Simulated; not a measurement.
# Mg2Te2: results and run times by method

Mg2Te2 has 4 atoms, and is taken here with a charge of −1 and with spin multiplicity 2. A run at the PBE0-D4/def2-TZVPD level (188 basis functions) needed 7.5 s, on 4 threads of an Arm Neoverse V2, building on an earlier run.

Neighbour distances: Mg–Te 2.68 Å, Mg–Mg 2.81 Å. Single points, run with an electronic-structure code. Settings: def2-TZVPD (188 functions); unrestricted; no search from other starts; core potential; started from an earlier run. Hardware for each run: 4 threads of an Arm Neoverse V2.
- PBE-D4: 4.6 s; energy −936.17273 hartree
- r²SCAN-D4: 8.0 s; energy −936.59179 hartree
- PBE0-D4: 7.5 s; energy −936.24607 hartree

No ratio to PBE-D4 is drawn for r²SCAN-D4 or PBE0-D4, because of a start from an earlier run. The highest filled level lies above zero in at least one run, where the extra charge is then held only by the finite basis.

The PBE0-D4 run was launched with `dft run in.yaml --threads 4 --pin off --events-out ev --progress --plain --max-ram 3916MiB`.

Times are wall-clock times, each measured once on a host shared with other jobs, which makes it rough. The program was a development build of December 2026, and later builds may differ in speed. Results belong to these settings; their convergence is not shown here.
